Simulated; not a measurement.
# What PBE and HSE06 cost for Ga8N8

The system is an interface cell of composition Ga8N8. A run at the HSE06 level (16 atoms, 9×9×1 k mesh) took 74 s, on one NVIDIA H100 GPU and 2 threads of an AMD EPYC 7R13 (Zen 3). Every run below took under five minutes.

Cell: 16 atoms, edges of 3.217, 3.217 and 21.002 Å, angles of 90°, 90° and 120°. Single points, computed with an electronic-structure code. Settings: plane waves to 420 eV with PAW (an earlier set); no spin polarisation. Each run used one NVIDIA H100 GPU and 2 threads of an AMD EPYC 7R13 (Zen 3).
- PBE (15×15×2 mesh; also forces): 50 s; gap 1.58 eV, largest force 0.007 eV/Å
- HSE06 (9×9×1 mesh): 74 s; gap 2.79 eV

No cost ratio is given, since the runs differ in settings. A busy host probably lengthened the run of HSE06.

Another structure of this composition, at the start: 16 atoms, edges of 3.174, 3.174 and 20.733 Å, angles of 90°, 90° and 120°. Relaxation of the atoms and part of the cell, run with an electronic-structure code. Further output: fields on a grid. Settings: plane waves to 500 eV with PAW (an earlier set); a 12×12×2 k mesh; no spin polarisation. r²SCAN+rVV10 took 64 s on 4 threads of an Intel Xeon 6975P-C (Granite Rapids). Result: gap 2.22 eV.

The r²SCAN+rVV10 run was launched with `dft run input.yaml --threads 4 --pin off --max-ram 10240MiB --backend cpu --events-out ev --progress --plain --runs-dir out`.

Times are wall-clock times, each measured once on a host shared with other jobs, which makes it rough. Other jobs may have used the GPU too. The program was a development build of December 2026, and later builds may differ in speed. Gaps lie between the cell's highest filled and lowest empty level on the k mesh. Results belong to these settings; their convergence is not shown here.
